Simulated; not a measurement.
# H3SO2 at 3 levels of theory: results, times and hardware

H3SO2 (SMILES O[SH+]O) has 6 atoms, and is taken here with a charge of +1 and with spin multiplicity 1. A run at the CCSD(T)/def2-TZVPP level (146 basis functions) took 13 s, on 1 thread of an Intel Xeon 6975P-C (Granite Rapids).

Neighbour distances: S–O 1.59 Å, S–H 1.36 Å, O–H 0.98 Å. Single points, run with an electronic-structure code. Each one ran with 1 thread of an Intel Xeon 6975P-C (Granite Rapids).
- PBE0 (def2-TZVPD, 153 functions; also forces): 2.6 s; energy −549.89902 hartree, HOMO–LUMO gap 8.34 eV
- CCSD(T) (def2-TZVPP, 146 functions; 7 frozen orbitals): 13 s; energy −549.46920 hartree, correlation energy −0.70292 hartree

No cost ratio is given, since the runs differ in settings.

Another geometry was used too. Neighbour distances: S–O 1.58 Å, S–H 1.39 Å, O–H 0.97 Å. Single point, run with an electronic-structure code. Settings: def2-SVP (61 functions); no search from other starts. r²SCAN-D4 took 0.68 s on 1 thread of an Intel Xeon 6975P-C (Granite Rapids). Result: energy −549.73975 hartree, HOMO–LUMO gap 6.37 eV.

The CCSD(T)/def2-TZVPP run was launched with `dft run input.yaml --threads 1 --pin off --max-ram 2610MiB --events-out events.jsonl --progress --plain --runs-dir runs`.

Each time is the wall time of a single run on a shared host, where other jobs can slow it. The program was a development build of December 2026, and later builds may differ in speed. Unless noted, its times include a search for a lower state from other starts. Results belong to these settings; their convergence is not shown here.
